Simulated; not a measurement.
# Timings for BSi2H8O: HF and r²SCAN

BSi2H8O (SMILES [SiH2+][BH2-][OH+][SiH3]) has 12 atoms, and is taken here with a charge of +1 and with spin multiplicity 1. A run at the r²SCAN-D4/def2-SVP level (104 basis functions) finished in 6.3 s, on 1 thread of an AMD EPYC (Zen 3).

Neighbour distances include: Si–O 1.73 Å, B–Si 1.98 Å, B–O 1.60 Å, Si–H 1.46 to 1.47 Å. Single points, run with an electronic-structure code. Each run used 1 thread of an AMD EPYC (Zen 3).

| Method | Basis | Energy (hartree) | HOMO–LUMO gap (eV) | Wall time | Notes |
| --- | --- | --- | --- | --- | --- |
| r²SCAN-D4 | def2-SVP (104 functions) | −683.20308 | 3.52 | 6.3 s | no search from other starts |
| HF | STO-3G (36 functions) | −673.95155 | – | 0.67 s |  |

No cost ratio is given, since the runs differ in settings.

The r²SCAN-D4/def2-SVP run was launched with `dft run input.yaml --threads 1 --pin off --max-ram 2610MiB --events-out events.jsonl --progress --plain --runs-dir runs`.

Times are wall-clock times, each measured once on a shared host, where other jobs can slow it. The times of the program are those of a development build of December 2026. Unless noted, its times include a search for a lower state from other starts. Results belong to these settings; their convergence is not shown here.
